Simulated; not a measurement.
# What PBE and CCSD(T) cost for AgF2

AgF2 has 3 atoms, and is taken here as neutral and with spin multiplicity 4, which need not be its ground state. A run at the CCSD(T)/def2-TZVPP level (118 basis functions) took 41 s, on 4 threads of an Arm Neoverse V1, building on an earlier run.

Neighbour distances: Ag–F 2.02 Å. Single points, run with an electronic-structure code. Settings: unrestricted; no search from other starts; core potential; started from an earlier run. Each one ran with 4 threads of an Arm Neoverse V1.

| Method | Basis | Energy (hartree) | Correlation energy (hartree) | Wall time | Notes |
| --- | --- | --- | --- | --- | --- |
| PBE-D4 | def2-TZVP (102 functions) | −346.39185 | – | 2.2 s |  |
| r²SCAN-D4 | def2-TZVP (102 functions) | −346.52455 | – | 6.0 s |  |
| HF | def2-TZVP (102 functions) | −344.85600 | – | 2.1 s |  |
| HSE06-D4 | def2-TZVP (102 functions) | −346.32542 | – | 3.2 s |  |
| LC-ωPBE | def2-TZVP (102 functions) | −346.43029 | – | 3.7 s |  |
| r²SCAN0-D4 | def2-TZVP (102 functions) | −346.43039 | – | 6.5 s |  |
| MP2 | def2-TZVP (102 functions) | −345.75899 | −0.90300 | 2.3 s | 2 frozen orbitals |
| RPA@PBE | def2-TZVP (102 functions) | −346.19686 | −1.50321 | 2.0 s | 2 frozen orbitals |
| CCSD(T) | def2-TZVPP (118 functions) | −345.99553 | −1.13729 | 41 s | 2 frozen orbitals |

No ratio to PBE-D4/def2-TZVP is drawn for the higher levels, because of different settings or a start from an earlier run. The T1 diagnostic reaches 0.088, so coupled cluster is less dependable here than usual.

The CCSD(T)/def2-TZVPP run was launched with `dft run in.yaml --threads 4 --pin off --events-out ev --progress --plain --max-ram 3916MiB`.

Times are wall-clock times, each measured once on a shared host, where other jobs can slow it. The program was a development build of December 2026, and later builds may differ in speed. The results hold for the settings shown, and need not be converged.
